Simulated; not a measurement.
# What PBE and r²SCAN cost for ZnBi

The system is a crystal of composition ZnBi. A run at the r²SCAN level (4 atoms, 8×8×6 k mesh) finished in 13 s, on 4 threads of an Intel Xeon at 2.7 GHz. Every run below took under ten minutes.

Cell: 4 atoms, space group P6_3mc, edges of 4.576, 4.576 and 7.377 Å, angles of 90°, 90° and 120°, 33.44 Å³ per atom. Single points with forces and stress, computed with an electronic-structure code. Settings: no spin polarisation.

| Method | Basis | k mesh | Gap (eV) | Pressure (GPa) | Largest force (eV/Å) | Wall time | Hardware | Notes |
| --- | --- | --- | --- | --- | --- | --- | --- | --- |
| PBE | PAW, 420 eV | 12×12×6 | none | −1.4 | 0.074 | 6.8 min | 1 thread, Arm Neoverse V1 | also analysis of states |
| r²SCAN | PAW, 500 eV | 8×8×6 | none | −3.0 | 0.040 | 13 s | 4 threads, Intel Xeon at 2.7 GHz |  |

No ratio is drawn from the two times, since the runs differ in hardware and settings.

The r²SCAN run was launched with `dft run input.yaml --threads 4 --pin off --max-ram 9216MiB --backend cpu --events-out ev --progress --plain --runs-dir out`.

Each time is the wall time of a single run on a shared host, where other jobs can slow it. The times of the program are those of a development build of December 2026. The results hold for the settings shown, and need not be converged.
